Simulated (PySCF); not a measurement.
# The cost of calculations on C5H14Si2

C5H14Si2 (SMILES CCCC([SiH3])=C[SiH3]) has 21 atoms, and is taken here as neutral and with spin multiplicity 1. An NMR calculation at the PBE0/pcSseg-1 level (203 basis functions) finished in 67 s in PySCF, on 1 thread of an Arm Neoverse N1. Every run below took under five minutes.

Neighbour distances: Si–C 1.88 to 1.89 Å, C–C 1.35 to 1.53 Å, Si–H 1.49 to 1.50 Å, C–H 1.10 to 1.11 Å. NMR calculations, run with PySCF 2.14.0 (with in-house routines). Settings: pcSseg-1 (203 functions); density fitting. Each one ran with 1 thread of an Arm Neoverse N1.

| Method | Mean C shielding (ppm) | Mean H shielding (ppm) | HOMO–LUMO gap (eV) | Wall time | Notes |
| --- | --- | --- | --- | --- | --- |
| PBE0 | 105.1 | 28.25 | 6.68 | 67 s | continuum solvent, tetrahydrofuran |
| WP04 | 92.6 | 28.89 | 5.80 | 66 s |  |

No cost ratio is given, since the runs differ in settings.

Times are wall-clock times, each measured once on a host shared with other jobs, which makes it rough. The results hold for the settings shown, and need not be converged.
